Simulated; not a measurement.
# KLiAsH3: results and run times by method

KLiAsH3 has 6 atoms, and is taken here as neutral and with spin multiplicity 1. A run at the CCSD(T)/def2-SVPD level (101 basis functions) finished in 27 s, on 1 thread of an Intel Xeon at 2.5 GHz (Skylake/Cascade Lake).

Neighbour distances: K–As 3.54 Å, K–Li 2.92 Å, As–H 1.50 Å. Single points, computed with an electronic-structure code. Settings: def2-SVPD (101 functions). Each one ran with 1 thread of an Intel Xeon at 2.5 GHz (Skylake/Cascade Lake).

| Method | Energy (hartree) | Correlation energy (hartree) | Wall time | Notes |
| --- | --- | --- | --- | --- |
| PBE-D4 | −2844.13158 | – | 5.7 s |  |
| SVWN5 | −2839.53542 | – | 5.1 s |  |
| B3LYP-D3(BJ)-ATM | −2844.78986 | – | 8.7 s |  |
| r²SCAN0 | −2844.64874 | – | 15 s |  |
| ωB97M-V | −2844.53812 | – | 34 s |  |
| MP2 | −2842.47329 | −0.33183 | 5.4 s | 14 frozen orbitals |
| RPA@PBE | −2842.67477 | −0.55787 | 19 s | 14 frozen orbitals |
| CCSD(T) | −2842.51355 | −0.37209 | 27 s | 14 frozen orbitals |

No ratio to PBE-D4 is drawn for the higher levels, because of different settings or searches for a lower state. MP2 gives 89 % of the correlation energy of CCSD(T).

The CCSD(T) run was launched with `dft run run.yaml --threads 1 --pin off --max-ram 2610MiB --events-out events.jsonl --progress --plain --runs-dir runs`.

Times are wall-clock times, each measured once on a host shared with other jobs, which makes it rough. The times of the program are those of a development build of December 2026. Unless noted, its times include a search for a lower state from other starts. Results belong to these settings; their convergence is not shown here.
